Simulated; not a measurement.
# The cost of calculations on C3HClFNSe

C3HClFNSe (SMILES Fc1nc[se]c1Cl) has 8 atoms, and is taken here as neutral and with spin multiplicity 1. A run at the CCSD(T)/def2-SVP level (125 basis functions) took 33 s, on 2 threads of an Intel Xeon at 2.7 GHz. Every run below took under a minute.

Neighbour distances include: C–Se 1.89 to 1.90 Å, C–Cl 1.71 Å, C–F 1.33 Å, C–N 1.30 to 1.36 Å. Single points, run with an electronic-structure code. Each one ran with 2 threads of an Intel Xeon at 2.7 GHz.
- MP2 (def2-TZVPP, 259 functions; 19 frozen orbitals): 20 s; energy −3128.85371 hartree, correlation energy −1.37245 hartree
- CCSD(T) (def2-SVP, 125 functions; 19 frozen orbitals): 33 s; energy −3127.86445 hartree, correlation energy −1.16142 hartree

No ratio is drawn from the two times, since the runs differ in settings.

Another geometry was used too. Neighbour distances include: C–Se 1.87 to 1.88 Å, C–Cl 1.70 Å, C–F 1.33 Å, C–N 1.28 to 1.34 Å. Single point, run with an electronic-structure code. Settings: def2-SVP (125 functions); no search from other starts. r²SCAN-D4 took 3.3 s on 2 threads of an Intel Xeon at 2.7 GHz. Result: energy −3130.42982 hartree.

The CCSD(T)/def2-SVP run was launched with `dft run input.yaml --threads 2 --pin off --max-ram 4350MiB --events-out events.jsonl --progress --plain --runs-dir runs`.

Times are wall-clock times, each measured once on a shared host, where other jobs can slow it. The times of the program are those of a development build of December 2026. Unless noted, its times include a search for a lower state from other starts. Results belong to these settings; their convergence is not shown here.
